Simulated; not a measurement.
# CH4ClFOSi: results and run times by method

CH4ClFOSi has 9 atoms, and is taken here with a charge of −1 and with spin multiplicity 2. A run at the MP2/def2-SVP level (98 basis functions) finished in 2.8 s, on 1 thread of an Intel Xeon Platinum 8259CL (Cascade Lake). Every run below took under ten seconds.

Neighbour distances include: Si–Cl 2.39 Å, Si–F 1.67 Å, Si–O 1.75 Å, Si–C 1.90 Å. Single points, computed with an electronic-structure code. Settings: def2-SVP (98 functions); unrestricted. Each run used 1 thread of an Intel Xeon Platinum 8259CL (Cascade Lake).
- PBE: 3.9 s; energy −964.44172 hartree
- HF: 2.3 s; energy −962.65367 hartree
- B3LYP: 5.7 s; energy −965.04456 hartree
- MP2 (13 frozen orbitals): 2.8 s; energy −963.39619 hartree, correlation energy −0.74252 hartree

No ratio to PBE is drawn for B3LYP or MP2, because of searches for a lower state.

The MP2 run was launched with `dft run job.yaml --threads 1 --pin off --max-ram 3480MiB --events-out events.jsonl --progress --plain --runs-dir runs`.

Each time is the wall time of a single run on a host shared with other jobs, which makes it rough. The program was a development build of December 2026, and later builds may differ in speed. Unless noted, its times include a search for a lower state from other starts. The results hold for the settings shown, and need not be converged.
